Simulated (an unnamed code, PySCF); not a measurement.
# What CCSD(T) cost for C4H6N2OSe

C4H6N2OSe (SMILES CCOc1cn[se]n1) has 14 atoms, and is taken here as neutral and with spin multiplicity 1. A run at the CCSD(T)/def2-SVP level (160 basis functions) took 68 s in the unnamed code, on 4 threads of an Arm Neoverse V2.

Neighbour distances include: N–Se 1.77 Å, C–O 1.33 to 1.43 Å, C–N 1.30 to 1.31 Å, C–C 1.43 to 1.52 Å. TDDFT calculations with polarisability, run with PySCF 2.14.0 (with in-house routines). Settings: density fitting. Each run used 1 thread of an Arm Neoverse N1.
- HCTH407 (6-31G*, 142 functions; 1 singlet and 2 triplets): lowest singlet excitation 4.38 eV, HOMO–LUMO gap 3.62 eV
- PBE0 (def2-SVPD, 232 functions; 1 singlet and 2 triplets; Tamm–Dancoff): lowest singlet excitation 4.68 eV, HOMO–LUMO gap 5.40 eV

Another geometry was used too. Neighbour distances include: N–Se 1.81 to 1.82 Å, C–O 1.33 to 1.44 Å, C–N 1.30 to 1.31 Å, C–C 1.45 to 1.51 Å. Single points, computed with the unnamed code. Hardware for each run: 4 threads of an Arm Neoverse V2.
- MP2 (def2-TZVPP, 349 functions; 16 frozen orbitals): 13 s; energy −2740.22287 hartree, correlation energy −1.56387 hartree
- CCSD(T) (def2-SVP, 160 functions; 16 frozen orbitals): 68 s; energy −2739.33209 hartree, correlation energy −1.37139 hartree

No cost ratio is given, since the runs differ in settings.

Neighbour distances include: N–Se 1.77 Å, C–O 1.33 to 1.43 Å, C–N 1.30 to 1.31 Å, C–C 1.43 to 1.52 Å. Single point, run with the unnamed code. Settings: def2-SVP (160 functions); no search from other starts. r²SCAN-D4 took 2.4 s on 4 threads of an Arm Neoverse V2. Result: energy −2741.54937 hartree.

The CCSD(T)/def2-SVP run was launched with `dft run input.yaml --threads 4 --pin off --max-ram 7830MiB --events-out events.jsonl --progress --plain --runs-dir runs`.

Each time is the wall time of a single run on a host shared with other jobs, which makes it rough. The unnamed code was a development build of December 2026, and later builds may differ in speed. Unless noted, its times include a search for a lower state from other starts. Results belong to these settings; their convergence is not shown here.
